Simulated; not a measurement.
# Cu5 at 3 levels of theory: results, times and hardware

Cu5 has 5 atoms, and is taken here with a charge of +1 and with spin multiplicity 3, which need not be its ground state. A run at the PBE0-D4/def2-TZVP level (225 basis functions) finished in 21 s, on 4 threads of an Arm Neoverse V2. Every run below took under a minute.

Neighbour distances: Cu–Cu 2.32 to 2.38 Å. Single points, run with an electronic-structure code. Settings: def2-TZVP (225 functions); unrestricted; no search from other starts. Each one ran with 4 threads of an Arm Neoverse V2.
- PBE-D4 (started from an earlier run): 12 s; energy −8201.25526 hartree
- r²SCAN-D4 (started from an earlier run): 25 s; energy −8202.38276 hartree
- PBE0-D4: 21 s; energy −8201.21042 hartree

No ratio to PBE-D4 is drawn for r²SCAN-D4 or PBE0-D4, because of different settings or a start from an earlier run.

The PBE0-D4 run was launched with `dft run in.yaml --threads 4 --pin off --events-out ev --progress --plain --max-ram 4787MiB`.

Each time is the wall time of a single run on a host shared with other jobs, which makes it rough. The times of the program are those of a development build of December 2026. The results hold for the settings shown, and need not be converged.
